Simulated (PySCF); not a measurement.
# Timings for C3H11P3: CAM-B3LYP and PBE0

C3H11P3 (SMILES CP(P)CCP) has 17 atoms, and is taken here as neutral and with spin multiplicity 1. An NMR calculation at the PBE0/pcSseg-1 level (178 basis functions) took 20 s in PySCF, on 1 thread of an Arm Neoverse V2. Every run below took under a minute.

Neighbour distances include: P–P 2.24 Å, C–P 1.86 to 1.87 Å, C–C 1.52 Å, P–H 1.43 Å. TDDFT calculation with polarisability, run with PySCF 2.14.0 (with in-house routines). Settings: def2-SVPD (220 functions); density fitting; continuum solvent, dichloromethane. CAM-B3LYP (6 singlets) took 38 s on 1 thread of an Arm Neoverse V2. Result: lowest singlet excitation 5.43 eV, HOMO–LUMO gap 8.51 eV.

The geometry is the same as above. NMR calculation, computed with PySCF 2.14.0 (with in-house routines). Settings: pcSseg-1 (178 functions); density fitting; continuum solvent, methanol. PBE0 took 20 s on 1 thread of an Arm Neoverse V2. Result: mean C shielding 161.1 ppm, mean H shielding 29.35 ppm, HOMO–LUMO gap 6.43 eV.

Times are wall-clock times, each measured once on a host shared with other jobs, which makes it rough. The results hold for the settings shown, and need not be converged.
